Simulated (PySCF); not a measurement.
# What r²SCAN and PBE0 cost for TaH4O4

TaH4O4 has 9 atoms, and is taken here with a charge of +1 and with spin multiplicity 1. A run at the PBE0 level (108 basis functions) finished in 7.1 s in PySCF, on 2 threads of an Arm Neoverse V2, building on an earlier run. Every run below took under a minute.

Neighbour distances: Ta–O 1.90 Å, O–H 0.98 Å. Single points with forces, run with PySCF 2.14.0. Settings: Ta def2-SVP with ECP60, O def2-SVP, H def2-SVP (108 functions); density fitting; started from an earlier run. Each one ran with 2 threads of an Arm Neoverse V2.

| Method | Energy (hartree) | HOMO–LUMO gap (eV) | Wall time |
| --- | --- | --- | --- |
| r²SCAN | −359.85659 | 2.80 | 11 s |
| HF | −357.79723 | 11.58 | 2.5 s |
| PBE0 | −359.63024 | 4.67 | 7.1 s |
| ωB97X | −359.89145 | 9.25 | 9.1 s |

No ratio to r²SCAN is drawn for PBE0 or ωB97X, because of a start from an earlier run.

The PBE0 run was launched with `OMP_NUM_THREADS=2 python run.py`.

Each time is the wall time of a single run on a host shared with other jobs, which makes it rough. Results belong to these settings; their convergence is not shown here.
